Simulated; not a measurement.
# AlNH4S at 2 levels of theory: results, times and hardware

AlNH4S (SMILES [NH]1[AlH2-][SH+]1) has 7 atoms, and is taken here as neutral and with spin multiplicity 1. A run at the r²SCAN-D4/def2-SVP level (70 basis functions) took 0.84 s, on 2 threads of an Arm Neoverse V2.

Neighbour distances include: Al–S 2.42 Å, N–S 1.74 Å, Al–N 1.80 Å, S–H 1.35 Å. Single points, computed with an electronic-structure code. Each run used 2 threads of an Arm Neoverse V2.

| Method | Basis | Energy (hartree) | Wall time | Notes |
| --- | --- | --- | --- | --- |
| r²SCAN-D4 | def2-SVP (70 functions) | −697.43177 | 0.84 s | no search from other starts |
| HF | STO-3G (27 functions) | −688.23382 | 0.08 s |  |

No cost ratio is given, since the runs differ in settings.

The r²SCAN-D4/def2-SVP run was launched with `dft run input.yaml --threads 2 --pin off --max-ram 4350MiB --events-out events.jsonl --progress --plain --runs-dir runs`.

Each time is the wall time of a single run on a host shared with other jobs, which makes it rough. The times of the program are those of a development build of December 2026. Unless noted, its times include a search for a lower state from other starts. Results belong to these settings; their convergence is not shown here.
